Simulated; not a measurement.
# The cost of calculations on C2H7NOSi

C2H7NOSi has 12 atoms, and is taken here with a charge of +1 and with spin multiplicity 2. A run at the LC-ωPBE/def2-TZVPD level (257 basis functions) finished in 5.5 s, on 4 threads of an Intel Xeon 6985P-C. Every run below took under ten seconds.

Neighbour distances include: Si–O 1.67 Å, Si–C 1.89 to 2.27 Å, C–O 1.45 Å, C–N 1.44 Å. Single point with forces, run with an electronic-structure code. Settings: def2-TZVP (203 functions); restricted open-shell; density fitting. B3LYP5 took 7.5 s on 4 threads of an Intel Xeon 6985P-C. Result: energy −499.49744 hartree.

Another geometry was used too. Neighbour distances include: Si–O 1.71 Å, Si–C 2.00 to 2.23 Å, C–O 1.32 Å, C–N 1.28 Å. The geometry need not be a minimum. Single point with forces, run with an electronic-structure code. Settings: def2-TZVPD (257 functions); unrestricted. LC-ωPBE took 5.5 s on 4 threads of an Intel Xeon 6985P-C. Result: energy −499.25465 hartree.

The LC-ωPBE/def2-TZVPD run was launched with `dft run in.yaml --threads 4 --pin off --events-out ev --progress --plain --max-ram 10444MiB`.

Times are wall-clock times, each measured once on a host shared with other jobs, which makes it rough. The program was a development build of December 2026, and later builds may differ in speed. Unless noted, its times include a search for a lower state from other starts. The results hold for the settings shown, and need not be converged.
